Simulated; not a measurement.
# Be7O7 at 3 levels of theory: results, times and hardware

Be7O7 has 14 atoms, and is taken here with a charge of +1 and with spin multiplicity 2. A run at the PBE0-D4/def2-TZVP level (350 basis functions) finished in 20 s, on 4 threads of an Intel Xeon Platinum 8581C (Emerald Rapids). Every run below took under a minute.

Neighbour distances: Be–O 1.39 to 1.57 Å. Single points, run with an electronic-structure code. Settings: def2-TZVP (350 functions); unrestricted; no search from other starts. Hardware for each run: 4 threads of an Intel Xeon Platinum 8581C (Emerald Rapids).
- PBE-D4 (started from an earlier run): 7.0 s; energy −629.79549 hartree
- PBE0-D4: 20 s; energy −629.79490 hartree
- r²SCANh-D4 (started from an earlier run): 19 s; energy −630.20139 hartree

No ratio to PBE-D4 is drawn for PBE0-D4 or r²SCANh-D4, because of different settings or a start from an earlier run.

The PBE0-D4 run was launched with `dft run in.yaml --threads 4 --pin off --events-out ev --progress --plain --max-ram 4787MiB`.

Times are wall-clock times, each measured once on a shared host, where other jobs can slow it. The times of the program are those of a development build of December 2026. The results hold for the settings shown, and need not be converged.
